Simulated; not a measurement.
ZnAlH3O2 at 2 levels of theory: results, times and hardware

ZnAlH3O2 has 7 atoms, and is taken here as neutral and with spin multiplicity 1. A run at the r²SCAN-D4/def2-SVP level (92 basis functions) needed 0.95 s, on 2 threads of an Intel Xeon 6975P-C (Granite Rapids).

Neighbour distances: Zn–Al 2.46 Å, Al–O 1.66 to 1.67 Å, Al–H 1.52 Å, O–H 0.95 Å. Single points, computed with an electronic-structure code. Each one ran with 2 threads of an Intel Xeon 6975P-C (Granite Rapids).

Method     Basis                    Energy (hartree)  HOMO–LUMO gap (eV)  Wall time  Notes
r²SCAN-D4  def2-SVP (92 functions)  −2173.58038       3.80                0.95 s     no search from other starts
HF         STO-3G (40 functions)    −2145.65879       –                   0.69 s

No cost ratio is given, since the runs differ in settings.

The r²SCAN-D4/def2-SVP run was launched with:
    dft run input.yaml --threads 2 --pin off --max-ram 4350MiB --events-out events.jsonl --progress --plain --runs-dir runs

Each time is the wall time of a single run on a host shared with other jobs, which makes it rough. The program was a development build of December 2026, and later builds may differ in speed. Unless noted, its times include a search for a lower state from other starts. The results hold for the settings shown, and need not be converged.
